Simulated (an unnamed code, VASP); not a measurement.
# What PBE cost for ScCuO2

The system is a crystal of composition ScCuO2.

Cell: 4 atoms, space group R-3m, edges of 5.973 Å, angles of 31.2°, 12.71 Å³ per atom. Single points with forces and stress, run with the unnamed code. Settings: a 6×6×6 k mesh; no spin polarisation.

| Method | Basis | Gap (eV) | Pressure (GPa) | Largest force (eV/Å) | Wall time | Hardware | Notes |
| --- | --- | --- | --- | --- | --- | --- | --- |
| PBE | PAW, 420 eV | 2.23 | 3.5 | 0.096 | 1.1 s | 4 threads, Arm Neoverse V1 | also fields on a grid |
| r²SCAN | PAW, 500 eV | 2.47 | 0.0 | 0.000 | 3.8 s | 4 threads, Arm Neoverse N1 |  |
| HF | PAW, 420 eV | 11.98 | 8.8 | 0.483 | 3.7 min | 2 threads, Arm Neoverse V1 | also bands on a path |
| HSE06 | PAW, 420 eV | 3.60 | 0.8 | 0.209 | 3.4 min | 2 threads, Arm Neoverse V1 | also bands on a path |
| HSE06 | PAW, 420 eV | 3.60 | 0.8 | 0.209 | 2.0 min | 1 × NVIDIA H100 + 2 threads, AMD EPYC 7R13 (Zen 3) | also bands on a path and fields on a grid |
| PBE0 | PAW, 420 eV | 4.33 | 0.7 | 0.205 | 3.3 min | 2 threads, Arm Neoverse V1 | also bands on a path |

At the same numerical settings on the same kind of machine, PBE0 took about 0.90 times as long as HF. A ratio under one can come from fewer iterations or a quieter host. No ratio to HF is drawn for HSE06 (GPU), since the runs differ in hardware and settings. The gap is 1.37 eV wider with HSE06 (CPU) than with PBE.

The cell is the same as above. Single points, run with VASP 6.6.1. Settings: a 4×4×4 k mesh; no spin polarisation.

| Method | Basis | Gap (eV) | Pressure (GPa) | Largest force (eV/Å) | Hardware | Notes |
| --- | --- | --- | --- | --- | --- | --- |
| PBE | PAW (Cu, O, Sc_sv), 600 eV | 2.24 | 4.5 | 0.105 | 1 MPI rank, Intel Xeon | also forces and stress |
| r²SCAN | PAW (Cu, O, Sc_sv), 660 eV | 2.50 | 1.4 | 0.004 | 1 MPI rank, Intel Xeon | also forces and stress |
| G₀W₀@LDA | PAW (Cu_GW, O_GW, Sc_sv_GW), 500 eV | 3.81 | – | – | 1 MPI rank, Intel Xeon Platinum 8375C (Ice Lake) | 150 bands; screening to 100 eV; PRECFOCK = Fast |
| G₀W₀@r²SCAN | PAW (Cu_GW, O_GW, Sc_sv_GW), 500 eV | 3.56 | – | – | 1 MPI rank, AMD EPYC (Zen 5) | 84 bands; screening to 150 eV; PRECFOCK = Fast |

The 3.81 eV of G₀W₀@LDA is a quasiparticle gap; its starting point has 2.21 eV.

The starting cell is the same as above. Relaxation of cell and atoms, computed with the unnamed code. Settings: plane waves to 420 eV with PAW; a 6×6×6 k mesh; no spin polarisation. HSE06 took 5.2 min on 2 threads of an Arm Neoverse V1. Result: relaxed volume 12.78 Å³/atom, gap 3.63 eV.

Starting cell: 4 atoms, space group R-3m, edges of 5.991 Å, angles of 31.1°, 12.75 Å³ per atom. Relaxations of cell and atoms, computed with the unnamed code. Settings: an 8×8×8 k mesh; no spin polarisation. Each run used 2 threads of an Intel Xeon Platinum 8259CL (Cascade Lake).

| Method | Basis | Relaxed volume (Å³/atom) | Gap (eV) | Wall time |
| --- | --- | --- | --- | --- |
| PBE | PAW (an earlier set), 420 eV | 13.03 | 2.25 | 26 s |
| r²SCAN | PAW (an earlier set), 500 eV | 12.72 | 2.46 | 57 s |

No cost ratio is given, since the runs differ in settings.

Each step of the G₀W₀@LDA run was launched with `mpirun -np 1 vasp_std > vasp.out`.

Times are wall-clock times, each measured once on a shared host, where other jobs can slow it. Other jobs may have used the GPU too. The unnamed code was a development build of December 2026, and later builds may differ in speed. Gaps are read on the k mesh, which can miss the band edges. The results hold for the settings shown, and need not be converged.
